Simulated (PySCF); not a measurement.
# C5H7FN2 at 2 levels of theory: results, times and hardware

C5H7FN2 (SMILES N#CC1(F)CC(N)C1) has 15 atoms, and is taken here as neutral and with spin multiplicity 1. A run at the PBE0/def2-SVP level (147 basis functions) took 20 s in PySCF, on 1 thread of an Intel Xeon Platinum 8259CL (Cascade Lake). Every run below took under a minute.

Neighbour distances include: C–F 1.38 Å, C–N 1.14 to 1.44 Å, C–C 1.45 to 1.54 Å, N–H 1.01 Å. Single points, run with PySCF 2.14.0 (with in-house routines). Settings: def2-SVP (147 functions); density fitting. Hardware for each run: 1 thread of an Intel Xeon Platinum 8259CL (Cascade Lake).

| Method | Energy (hartree) | HOMO–LUMO gap (eV) | Dipole (D) | Wall time | Notes |
| --- | --- | --- | --- | --- | --- |
| BP86 | −403.72603 | 4.65 | 4.26 | 46 s |  |
| PBE0 | −403.29671 | 6.85 | 5.16 | 20 s | continuum solvent, dichloromethane |

No ratio is drawn from the two times, since the runs differ in settings.

Each time is the wall time of a single run on a host shared with other jobs, which makes it rough. The results hold for the settings shown, and need not be converged.
